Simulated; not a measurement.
# BSiPH3OF at 11 levels of theory: results, times and hardware

BSiPH3OF (SMILES FB1OP[SiH2]1) has 8 atoms, and is taken here as neutral and with spin multiplicity 1. A run at the CCSD(T)/def2-TZVPP level (219 basis functions) needed 2.0 min, on 2 threads of an Arm Neoverse V1. Every run below took under five minutes.

Neighbour distances include: Si–P 2.29 Å, P–O 1.72 Å, B–Si 2.03 Å, B–F 1.32 Å. Single points, run with an electronic-structure code. Hardware for each run: 2 threads of an Arm Neoverse V1.

| Method | Basis | Energy (hartree) | Correlation energy (hartree) | HOMO–LUMO gap (eV) | Dipole (D) | Wall time | Notes |
| --- | --- | --- | --- | --- | --- | --- | --- |
| BLYP-D4 | def2-TZVPP (219 functions) | −832.74688 | – | 4.33 | – | 3.1 s |  |
| revPBE-D4 | def2-TZVPP (219 functions) | −832.59364 | – | 4.35 | – | 3.1 s |  |
| B97M-V | def2-TZVPP (219 functions) | −832.55827 | – | 4.77 | – | 14 s |  |
| r²SCAN-D4 | def2-TZVPP (219 functions) | −832.62047 | – | 4.74 | 1.89 | 8.0 s | also forces |
| CAM-B3LYP-D4 | def2-TZVPP (219 functions) | −832.72207 | – | 8.78 | – | 5.0 s |  |
| HSE06-D4 | def2-TZVPP (219 functions) | −832.28766 | – | 5.55 | – | 4.4 s |  |
| PBE0-D4 | def2-TZVPP (219 functions) | −832.31040 | – | 6.33 | – | 4.1 s |  |
| B2PLYP | def2-TZVPP (219 functions) | −832.39558 | – | – | – | 8.0 s | 13 frozen orbitals |
| MP2 | def2-QZVPP (401 functions) | −831.53972 | −0.90668 | – | – | 25 s | 13 frozen orbitals |
| RPA@PBE | def2-TZVPP (219 functions) | −831.89970 | −1.36647 | – | – | 7.0 s | 13 frozen orbitals |
| CCSD(T) | def2-TZVPP (219 functions) | −831.51354 | −0.90832 | – | – | 2.0 min | 13 frozen orbitals |

At the same numerical settings on the same kind of machine, B2PLYP/def2-TZVPP took about 2.6 times as long as BLYP-D4/def2-TZVPP, RPA@PBE/def2-TZVPP about 2.3 times and CCSD(T)/def2-TZVPP about 39 times. No ratio to BLYP-D4/def2-TZVPP is drawn for r²SCAN-D4/def2-TZVPP or MP2/def2-QZVPP, since the runs differ in settings.

The CCSD(T)/def2-TZVPP run was launched with `dft run in.yaml --threads 2 --pin off --events-out ev --progress --plain --max-ram 4352MiB`.

Each time is the wall time of a single run on a shared host, where other jobs can slow it. The times of the program are those of a development build of December 2026. Unless noted, its times include a search for a lower state from other starts. The results hold for the settings shown, and need not be converged.
